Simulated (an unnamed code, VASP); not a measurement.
How long does r²SCAN take for Al24?

The system is a slab of composition Al24. A relaxation of the atoms at the r²SCAN level (24 atoms, 12×4×1 k mesh) needed 9.3 min in the unnamed code, on 2 threads of an Arm Neoverse V2.

Cell: 24 atoms, edges of 5.728, 8.591 and 19.075 Å, angles of 90°. Single point with forces and stress, run with VASP 6.6.1. Settings: plane waves to 520 eV with PAW (Al); a 2×1×1 k mesh; no spin polarisation; PBEsol with 1 MPI rank on an Intel Xeon Platinum 8259CL (Cascade Lake). Result: no gap, largest force 0.006 eV/Å.

Another structure of this composition, at the start: 24 atoms, edges of 2.822, 10.473 and 27.609 Å, angles of 90°. Relaxation of the atoms, run with the unnamed code. Further output: fields on a grid. Settings: plane waves to 500 eV with PAW; a 12×4×1 k mesh; no spin polarisation. r²SCAN took 9.3 min on 2 threads of an Arm Neoverse V2. Result: no gap.

The r²SCAN run was launched with:
    dft run input.yaml --threads 2 --pin off --max-ram 5120MiB --backend cpu --events-out ev --progress --plain --runs-dir out

Times are wall-clock times, each measured once on a shared host, where other jobs can slow it. The unnamed code was a development build of December 2026, and later builds may differ in speed. The 2×1×1 mesh is coarse, and a denser one would cost more. Results belong to these settings; their convergence is not shown here.
